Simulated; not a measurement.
The cost of calculations on Mg2CdTe3

The system is a crystal of composition Mg2CdTe3. A run at the r²SCAN level (6 atoms, 8×8×8 k mesh) took 35 s, on 2 threads of an Arm Neoverse V1.

Cell: 6 atoms, space group I4/mmm, edges of 9.509 Å, angles of 154.2°, 154.2° and 36.8°, 27.03 Å³ per atom. Single points with forces, stress and bands on a path, computed with an electronic-structure code. Settings: an 8×8×8 k mesh; no spin polarisation. Hardware for each run: 2 threads of an Arm Neoverse V1.

Method  Basis        Gap (eV)  Pressure (GPa)  Largest force (eV/Å)  Wall time
PBE     PAW, 420 eV  none      0.8             0.042                 17 s
r²SCAN  PAW, 500 eV  0.10      0.0             0.001                 35 s

No cost ratio is given, since the runs differ in settings.

The r²SCAN run was launched with:
    dft run input.yaml --threads 2 --pin off --max-ram 3686MiB --backend cpu --events-out ev --progress --plain --runs-dir out

Each time is the wall time of a single run on a host shared with other jobs, which makes it rough. The program was a development build of December 2026, and later builds may differ in speed. Gaps are read on the k mesh, which can miss the band edges. The results hold for the settings shown, and need not be converged.
